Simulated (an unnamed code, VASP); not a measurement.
# Ca2SiSe4 at 2 levels of theory: results, times and hardware

The system is a crystal of composition Ca2SiSe4. A relaxation of cell and atoms at the r²SCAN+rVV10 level (7 atoms, 6×6×6 k mesh) needed 1.7 min in the unnamed code, on 4 threads of an Arm Neoverse V1.

Starting cell: 7 atoms, space group I-4, edges of 6.172 Å, angles of 109.4°, 109.4° and 109.7°, 25.86 Å³ per atom. Relaxation of cell and atoms, computed with the unnamed code. Settings: plane waves to 500 eV with PAW; a 6×6×6 k mesh; no spin polarisation. r²SCAN+rVV10 took 1.7 min on 4 threads of an Arm Neoverse V1. Result: relaxed volume 26.55 Å³/atom, gap 2.63 eV.

The cell is the same as at the start above. Single point with forces, stress and fields on a grid, computed with VASP 6.6.1. Settings: plane waves to 500 eV with PAW (Ca_sv, Se, Si); a 6×6×6 k mesh; no spin polarisation; PBEsol with 1 MPI rank on an Intel Xeon. Result: gap 2.13 eV, pressure 0.2 GPa, largest force 0.035 eV/Å.

The r²SCAN+rVV10 run was launched with `dft run input.yaml --threads 4 --pin off --max-ram 4608MiB --backend cpu --events-out ev --progress --plain --runs-dir out`.

Times are wall-clock times, each measured once on a host shared with other jobs, which makes it rough. The times of the unnamed code are those of a development build of December 2026. Gaps are read on the k mesh, which can miss the band edges. Results belong to these settings; their convergence is not shown here.
